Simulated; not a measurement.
# Zr3TiGe8 at 2 levels of theory: results, times and hardware

The system is a crystal of composition Zr3TiGe8. A run at the r²SCAN level (12 atoms, 8×8×4 k mesh) took 6.5 min, on 4 threads of an Intel Xeon at 2.5 GHz (Skylake/Cascade Lake).

Cell: 12 atoms, space group C222, edges of 5.270, 5.270 and 8.940 Å, angles of 90°, 90° and 120.5°, 17.83 Å³ per atom. Single points with forces, stress, bands on a path, DOS, populations and fields on a grid, computed with an electronic-structure code. Settings: an 8×8×4 k mesh; no spin polarisation. Each run used 4 threads of an Intel Xeon at 2.5 GHz (Skylake/Cascade Lake).

| Method | Basis | Gap (eV) | Pressure (GPa) | Largest force (eV/Å) | Wall time |
| --- | --- | --- | --- | --- | --- |
| PBE | PAW, 420 eV | none | 0.0 | 0.002 | 3.9 min |
| r²SCAN | PAW, 500 eV | none | −1.8 | 0.081 | 6.5 min |

No ratio is drawn from the two times, since the runs differ in settings.

The r²SCAN run was launched with `dft run input.yaml --threads 4 --pin off --max-ram 8192MiB --backend cpu --events-out ev --progress --plain --runs-dir out`.

Times are wall-clock times, each measured once on a shared host, where other jobs can slow it. The program was a development build of December 2026, and later builds may differ in speed. The results hold for the settings shown, and need not be converged.
